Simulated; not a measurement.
GeSi3H2 at 2 levels of theory: results, times and hardware

GeSi3H2 (SMILES [SiH2]1[Si]2=[Ge]=[Si]12) has 6 atoms, and is taken here as neutral and with spin multiplicity 3, which need not be its ground state. A run at the PBE0/def2-TZVPD level (201 basis functions) needed 1.7 min, on 1 thread of an Intel Xeon 6975P-C (Granite Rapids).

Neighbour distances: Ge–Si 2.35 Å, Si–Si 2.33 to 2.52 Å, Si–H 1.49 Å. Single point, run with an electronic-structure code. Settings: def2-TZVPD (201 functions); unrestricted. PBE0 took 1.7 min on 1 thread of an Intel Xeon 6975P-C (Granite Rapids). Result: energy −2945.97771 hartree.

Another geometry was used too. Neighbour distances: Ge–Si 2.34 Å, Si–Si 2.31 to 2.61 Å, Si–H 1.48 Å. Single point, computed with an electronic-structure code. Settings: def2-SVP (96 functions); unrestricted; no search from other starts. r²SCAN-D4 took 5.4 s on 1 thread of an Intel Xeon 6975P-C (Granite Rapids). Result: energy −2945.96208 hartree.

The PBE0/def2-TZVPD run was launched with:
    dft run input.yaml --threads 1 --pin off --max-ram 2610MiB --events-out events.jsonl --progress --plain --runs-dir runs

Times are wall-clock times, each measured once on a shared host, where other jobs can slow it. The program was a development build of December 2026, and later builds may differ in speed. Unless noted, its times include a search for a lower state from other starts. Results belong to these settings; their convergence is not shown here.
